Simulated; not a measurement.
ZnGa15P15O: results and run times by method

The system is a supercell of composition ZnGa15P15O with a charge of −1 per cell. A run at the HSE06 level (32 atoms, 1×1×1 shifted k mesh) needed 35 s, on one NVIDIA H100 GPU and 2 threads of an AMD EPYC 7R13 (Zen 3), building on an earlier run. Every run below took under a minute.

Cell: 32 atoms, edges of 9.442 Å, angles of 109.5°, 20.25 Å³ per atom. Single points with forces, computed with an electronic-structure code. Settings: a 1×1×1 shifted k mesh; spin-polarised; total moment held. Each one ran with one NVIDIA H100 GPU and 2 threads of an AMD EPYC 7R13 (Zen 3).

Method  Basis                         Gap (eV)  Largest force (eV/Å)  Net moment (μB)  Wall time  Notes
PBE     PAW (an earlier set), 550 eV  0.17      0.010                 1.00             3.0 s
r²SCAN  PAW (an earlier set), 500 eV  0.25      0.123                 1.00             3.1 s
HSE06   PAW (an earlier set), 420 eV  0.61      0.189                 1.00             35 s       started from an earlier run; also populations, field gradients and analysis of states

No ratio to PBE is drawn for r²SCAN or HSE06, since the runs differ in settings. At one k point in this cell, the results of HSE06 may be off.

Each time is the wall time of a single run on a host shared with other jobs, which makes it rough. Other jobs may have used the GPU too. The program was a development build of December 2026, and later builds may differ in speed. With spin, its times can include a search for a lower state. Gaps lie between the cell's highest filled and lowest empty level on the k mesh. The 1×1×1 mesh is coarse, and a denser one would cost more. The results hold for the settings shown, and need not be converged.
